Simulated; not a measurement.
C5H5GeNS: results and run times by method

C5H5GeNS (SMILES C#Cc1cn[c]([GeH3])s1) has 13 atoms, and is taken here as neutral and with spin multiplicity 1. A run at the CCSD(T)/def2-SVP level (159 basis functions) needed 85 s, on 2 threads of an Arm Neoverse V2. Every run below took under five minutes.

Neighbour distances include: Ge–C 1.95 Å, C–S 1.73 to 1.74 Å, C–N 1.31 to 1.35 Å, C–C 1.21 to 1.41 Å. Single points, computed with an electronic-structure code. Each run used 2 threads of an Arm Neoverse V2.

Method   Basis                       Energy (hartree)  Correlation energy (hartree)  Wall time  Notes
MP2      def2-TZVPP (346 functions)  −2721.00868       −1.40214                      20 s       20 frozen orbitals
CCSD(T)  def2-SVP (159 functions)    −2720.17700       −1.25132                      85 s       20 frozen orbitals

No cost ratio is given, since the runs differ in settings.

Another geometry was used too. Neighbour distances include: Ge–C 1.93 Å, C–S 1.74 Å, C–N 1.29 to 1.34 Å, C–C 1.20 to 1.40 Å. Single point, run with an electronic-structure code. Settings: def2-SVP (159 functions); no search from other starts. r²SCAN-D4 took 4.8 s on 2 threads of an Arm Neoverse V2. Result: energy −2722.65713 hartree, HOMO–LUMO gap 3.84 eV.

The CCSD(T)/def2-SVP run was launched with:
    dft run input.yaml --threads 2 --pin off --max-ram 5220MiB --events-out events.jsonl --progress --plain --runs-dir runs

Times are wall-clock times, each measured once on a shared host, where other jobs can slow it. The program was a development build of December 2026, and later builds may differ in speed. Unless noted, its times include a search for a lower state from other starts. Results belong to these settings; their convergence is not shown here.
